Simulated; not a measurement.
# What HF and r²SCAN cost for C3H11AlOS

C3H11AlOS (SMILES C[O][AlH-]([CH3])[SH+]C) has 17 atoms, and is taken here as neutral and with spin multiplicity 1. A run at the r²SCAN-D4/def2-SVP level (147 basis functions) took 4.2 s, on 2 threads of an Arm Neoverse V1.

Neighbour distances include: Al–S 2.56 Å, C–S 1.82 Å, Al–O 1.66 Å, Al–C 2.01 Å. Single points, computed with an electronic-structure code. Each one ran with 2 threads of an Arm Neoverse V1.

| Method | Basis | Energy (hartree) | HOMO–LUMO gap (eV) | Wall time | Notes |
| --- | --- | --- | --- | --- | --- |
| r²SCAN-D4 | def2-SVP (147 functions) | −836.30643 | 5.20 | 4.2 s | no search from other starts |
| HF | STO-3G (49 functions) | −824.68528 | – | 0.30 s |  |

No cost ratio is given, since the runs differ in settings.

The r²SCAN-D4/def2-SVP run was launched with `dft run input.yaml --threads 2 --pin off --max-ram 6090MiB --events-out events.jsonl --progress --plain --runs-dir runs`.

Each time is the wall time of a single run on a shared host, where other jobs can slow it. The times of the program are those of a development build of December 2026. Unless noted, its times include a search for a lower state from other starts. The results hold for the settings shown, and need not be converged.
